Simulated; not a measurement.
# HgCd2: results and run times by method

The system is a crystal of composition HgCd2. A relaxation of cell and atoms at the r²SCAN level (6 atoms, 8×8×8 k mesh) finished in 69 s, on 1 thread of a virtual AMD Turin (Zen 5). Every run below took under five minutes.

Starting cell: 6 atoms, space group Fd-3m, edges of 5.819 Å, angles of 60°, 23.22 Å³ per atom. Relaxations of cell and atoms, computed with an electronic-structure code. Settings: an 8×8×8 k mesh; no spin polarisation.

| Method | Basis | Relaxed volume (Å³/atom) | Gap (eV) | Wall time | Hardware | Notes |
| --- | --- | --- | --- | --- | --- | --- |
| PBE | PAW, 420 eV | 25.42 | none | 85 s | 1 thread, Arm Neoverse V1 |  |
| r²SCAN | PAW, 500 eV | 23.77 | none | 69 s | 1 thread, virtual AMD Turin (Zen 5) | also fields on a grid |

No cost ratio is given, since the runs differ in hardware and settings.

The r²SCAN run was launched with `dft run input.yaml --threads 1 --pin off --max-ram 3072MiB --backend cpu --events-out ev --progress --plain --runs-dir out`.

Times are wall-clock times, each measured once on a shared host, where other jobs can slow it. The program was a development build of December 2026, and later builds may differ in speed. Results belong to these settings; their convergence is not shown here.
